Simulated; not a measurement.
# Timings for CFGeO: r²SCAN, CCSD(T) and more

CFGeO has 4 atoms, and is taken here with a charge of +1 and with spin multiplicity 1. A run at the CCSD(T)/def2-TZVPP level (141 basis functions) finished in 1.8 min, on 1 thread of an AMD EPYC (Zen 3). Every run below took under five minutes.

Neighbour distances: Ge–F 1.71 Å, C–O 1.12 Å. No bond of normal length joins CO and GeF, which come within 2.49 Å. Single points, computed with an electronic-structure code. Each one ran with 1 thread of an AMD EPYC (Zen 3).

| Method | Basis | Energy (hartree) | Correlation energy (hartree) | HOMO–LUMO gap (eV) | Wall time | Notes |
| --- | --- | --- | --- | --- | --- | --- |
| PBE0 | def2-TZVPD (171 functions) | −2289.50705 | – | 6.68 | 14 s | also forces |
| CCSD(T) | def2-TZVPP (141 functions) | −2288.24142 | −0.84596 | – | 1.8 min | 12 frozen orbitals |

No cost ratio is given, since the runs differ in settings.

Another geometry was used too. Neighbour distances: Ge–F 1.72 Å, C–O 1.12 Å. No bond of normal length joins CO and GeF, which come within 2.33 Å. Single point, computed with an electronic-structure code. Settings: def2-SVP (74 functions); no search from other starts. r²SCAN-D4 took 3.3 s on 1 thread of an AMD EPYC (Zen 3). Result: energy −2289.33905 hartree.

The CCSD(T)/def2-TZVPP run was launched with `dft run input.yaml --threads 1 --pin off --max-ram 2610MiB --events-out events.jsonl --progress --plain --runs-dir runs`.

Each time is the wall time of a single run on a shared host, where other jobs can slow it. The times of the program are those of a development build of December 2026. Unless noted, its times include a search for a lower state from other starts. The results hold for the settings shown, and need not be converged.
